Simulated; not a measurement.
# Timings for C28H26F4O3S: PBE and PBE0

C28H26F4O3S has 62 atoms, and is taken here with a charge of −1 and with spin multiplicity 2. A run at the PBE0-D4/def2-SVP level (638 basis functions) took 19 s, on one NVIDIA H100 GPU and 2 threads of an AMD EPYC 7R13 (Zen 3), building on an earlier run.

Neighbour distances include: S–O 1.49 to 1.51 Å, C–S 1.90 Å, C–F 1.36 to 1.39 Å, C–C 1.40 to 1.56 Å. No bond of normal length joins C9H11F4O3S and C19H15, which come within 2.13 Å. Single points, run with an electronic-structure code. Settings: def2-SVP (638 functions); unrestricted; no search from other starts; density fitting; started from an earlier run. Hardware for each run: one NVIDIA H100 GPU and 2 threads of an AMD EPYC 7R13 (Zen 3).

| Method | Energy (hartree) | Wall time |
| --- | --- | --- |
| PBE-D4 | −2102.44703 | 12 s |
| PBE0-D4 | −2102.57183 | 19 s |

No ratio is drawn from the two times, because of a start from an earlier run.

The PBE0-D4 run was launched with `dft run in.yaml --threads 2 --pin off --events-out ev --progress --plain --max-ram 32768MiB --backend cuda --devices 0, --max-vram 18GiB`.

Each time is the wall time of a single run on a host shared with other jobs, which makes it rough. Other jobs may have used the GPU too. The program was a development build of December 2026, and later builds may differ in speed. The results hold for the settings shown, and need not be converged.
